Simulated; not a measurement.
# GaSi2HCl: results and run times by method

GaSi2HCl (SMILES Cl[Si]1=[Si-][GaH]1) has 5 atoms, and is taken here with a charge of −1 and with spin multiplicity 1. A run at the CCSD(T)/def2-SVPD level (121 basis functions) finished in 19 s, on 2 threads of an Arm Neoverse V2. Every run below took under a minute.

Neighbour distances: Ga–Si 2.27 to 2.44 Å, Si–Cl 2.20 Å, Si–Si 2.24 Å, Ga–H 1.59 Å. Single points, run with an electronic-structure code. Each run used 2 threads of an Arm Neoverse V2.
- MP2 (def2-TZVPPD, 218 functions; 24 frozen orbitals): 8.4 s; energy −2961.89873 hartree, correlation energy −0.65908 hartree
- CCSD(T) (def2-SVPD, 121 functions; 24 frozen orbitals): 19 s; energy −2961.25896 hartree, correlation energy −0.61397 hartree

No ratio is drawn from the two times, since the runs differ in settings.

The CCSD(T)/def2-SVPD run was launched with `dft run input.yaml --threads 2 --pin off --max-ram 4350MiB --events-out events.jsonl --progress --plain --runs-dir runs`.

Times are wall-clock times, each measured once on a host shared with other jobs, which makes it rough. The program was a development build of December 2026, and later builds may differ in speed. Unless noted, its times include a search for a lower state from other starts. Results belong to these settings; their convergence is not shown here.
